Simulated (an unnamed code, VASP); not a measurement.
PbS2: results and run times by method

The system is a crystal of composition PbS2. A run at the HSE06 level (6 atoms, 2×2×4 k mesh) needed 21 s in the unnamed code, on 4 threads of an Arm Neoverse V1.

Cell: 6 atoms, space group P4_2/mnm, edges of 6.385, 6.385 and 3.929 Å, angles of 90°, 26.70 Å³ per atom. Single points with forces and stress, run with the unnamed code. Settings: no spin polarisation.

Method  Basis        k mesh  Gap (eV)  Pressure (GPa)  Largest force (eV/Å)  Wall time  Hardware                    Notes
PBE     PAW, 420 eV  4×4×4   0.11      1.9             0.093                 2.8 s      4 threads, Arm Neoverse V1  also fields on a grid
r²SCAN  PAW, 500 eV  4×4×6   none      0.0             0.000                 7.3 s      2 threads, Arm Neoverse V2
HSE06   PAW, 420 eV  2×2×4   0.46      −1.2            0.196                 21 s       4 threads, Arm Neoverse V1

No ratio to PBE is drawn for r²SCAN or HSE06, since the runs differ in hardware or settings.

Starting cell: 6 atoms, space group P4_2/mnm, edges of 6.272, 6.272 and 3.990 Å, angles of 90°, 26.17 Å³ per atom. Relaxation of cell and atoms, run with VASP 6.6.1. Settings: plane waves to 550 eV with PAW (Pb_d, S); a 4×4×6 k mesh; no spin polarisation; r²SCAN+rVV10. Result: relaxed volume 26.27 Å³/atom, no gap.

r²SCAN+rVV10 includes a first relaxation with PBE.

The HSE06 run was launched with:
    dft run input.yaml --threads 4 --pin off --max-ram 4608MiB --backend cpu --events-out ev --progress --plain --runs-dir out

Times are wall-clock times, each measured once on a host shared with other jobs, which makes it rough. The unnamed code was a development build of December 2026, and later builds may differ in speed. Gaps are read on the k mesh, which can miss the band edges. The results hold for the settings shown, and need not be converged.
